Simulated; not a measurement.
# What HF and r²SCAN cost for C2H4BK

C2H4BK (SMILES C[B]1[CH+][K-]1) has 8 atoms, and is taken here as neutral and with spin multiplicity 1. A run at the r²SCAN-D4/def2-SVP level (86 basis functions) took 0.82 s, on 2 threads of an Intel Xeon 6975P-C (Granite Rapids). Every run below took under ten seconds.

Neighbour distances: K–C 2.66 Å, K–B 2.92 Å, B–C 1.34 to 1.58 Å, C–H 1.07 to 1.09 Å. Single points, run with an electronic-structure code. Each one ran with 2 threads of an Intel Xeon 6975P-C (Granite Rapids).

| Method | Basis | Energy (hartree) | Wall time | Notes |
| --- | --- | --- | --- | --- |
| r²SCAN-D4 | def2-SVP (86 functions) | −703.08163 | 0.82 s | no search from other starts |
| HF | STO-3G (32 functions) | −694.50089 | 0.10 s |  |

No cost ratio is given, since the runs differ in settings.

The r²SCAN-D4/def2-SVP run was launched with `dft run input.yaml --threads 2 --pin off --max-ram 4350MiB --events-out events.jsonl --progress --plain --runs-dir runs`.

Each time is the wall time of a single run on a shared host, where other jobs can slow it. The program was a development build of December 2026, and later builds may differ in speed. Unless noted, its times include a search for a lower state from other starts. Results belong to these settings; their convergence is not shown here.
